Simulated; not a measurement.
# Timings for Re3Hg: PBE and r²SCAN

The system is a crystal of composition Re3Hg. A run at the r²SCAN level (8 atoms, 12×12×2 k mesh) finished in 19 s, on 1 thread of an Intel Xeon 6975P-C (Granite Rapids).

Cell: 8 atoms, space group P-3m1, edges of 2.822, 2.822 and 19.256 Å, angles of 90°, 90° and 120°, 16.61 Å³ per atom. Single points with forces and stress, run with an electronic-structure code. Settings: no spin polarisation. Each one ran with 1 thread of an Intel Xeon 6975P-C (Granite Rapids).
- PBE (plane waves to 420 eV with PAW; 12×12×1 mesh): 5.0 s; no gap, pressure −0.1 GPa, largest force 0.045 eV/Å
- r²SCAN (plane waves to 500 eV with PAW; 12×12×2 mesh): 19 s; no gap, pressure −5.2 GPa, largest force 0.303 eV/Å

No ratio is drawn from the two times, since the runs differ in settings.

The r²SCAN run was launched with `dft run input.yaml --threads 1 --pin off --max-ram 2560MiB --backend cpu --events-out ev --progress --plain --runs-dir out`.

Times are wall-clock times, each measured once on a host shared with other jobs, which makes it rough. The times of the program are those of a development build of December 2026. The results hold for the settings shown, and need not be converged.
